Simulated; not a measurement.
# Timings for GaBNH5: BLYP, CCSD(T) and more

GaBNH5 (SMILES B[NH][GaH2]) has 8 atoms, and is taken here as neutral and with spin multiplicity 1. A run at the CCSD(T)/def2-TZVPP level (180 basis functions) took 48 s, on 2 threads of an Arm Neoverse V1. Every run below took under a minute.

Neighbour distances include: Ga–N 1.85 Å, B–N 1.40 Å, Ga–H 1.56 Å, N–H 1.01 Å. Single points, run with an electronic-structure code. Each run used 2 threads of an Arm Neoverse V1.

| Method | Basis | Energy (hartree) | Correlation energy (hartree) | HOMO–LUMO gap (eV) | Dipole (D) | Wall time | Notes |
| --- | --- | --- | --- | --- | --- | --- | --- |
| BLYP-D4 | def2-TZVPP (180 functions) | −2007.56536 | – | 4.75 | – | 2.0 s |  |
| revPBE-D4 | def2-TZVPP (180 functions) | −2007.36846 | – | 4.83 | – | 1.9 s |  |
| B97M-V | def2-TZVPP (180 functions) | −2007.15821 | – | 5.23 | – | 9.5 s |  |
| r²SCAN-D4 | def2-TZVPP (180 functions) | −2007.46128 | – | 5.36 | 1.62 | 4.6 s | also forces |
| HSE06-D4 | def2-TZVPP (180 functions) | −2007.16064 | – | 6.15 | – | 3.1 s |  |
| LC-ωPBE | def2-TZVPP (180 functions) | −2007.21961 | – | 11.81 | – | 2.5 s |  |
| PBE0-D4 | def2-TZVPP (180 functions) | −2007.16677 | – | 6.93 | – | 2.8 s |  |
| PBE-QIDH | def2-TZVPP (180 functions) | −2006.81667 | – | – | – | 4.8 s | 11 frozen orbitals |
| MP2 | def2-QZVPP (353 functions) | −2006.22642 | −0.81901 | – | – | 17 s | 11 frozen orbitals |
| RPA@PBE | def2-TZVPP (180 functions) | −2006.22819 | −0.91643 | – | – | 4.5 s | 11 frozen orbitals |
| CCSD(T) | def2-TZVPP (180 functions) | −2005.95812 | −0.59568 | – | – | 48 s | 11 frozen orbitals |

With matching settings and hardware, PBE-QIDH/def2-TZVPP took about 2.3 times as long as BLYP-D4/def2-TZVPP, RPA@PBE/def2-TZVPP about 2.2 times and CCSD(T)/def2-TZVPP about 23 times. No ratio to BLYP-D4/def2-TZVPP is drawn for r²SCAN-D4/def2-TZVPP or MP2/def2-QZVPP, since the runs differ in settings.

The CCSD(T)/def2-TZVPP run was launched with `dft run in.yaml --threads 2 --pin off --events-out ev --progress --plain --max-ram 4352MiB`.

Each time is the wall time of a single run on a shared host, where other jobs can slow it. The times of the program are those of a development build of December 2026. Unless noted, its times include a search for a lower state from other starts. The results hold for the settings shown, and need not be converged.
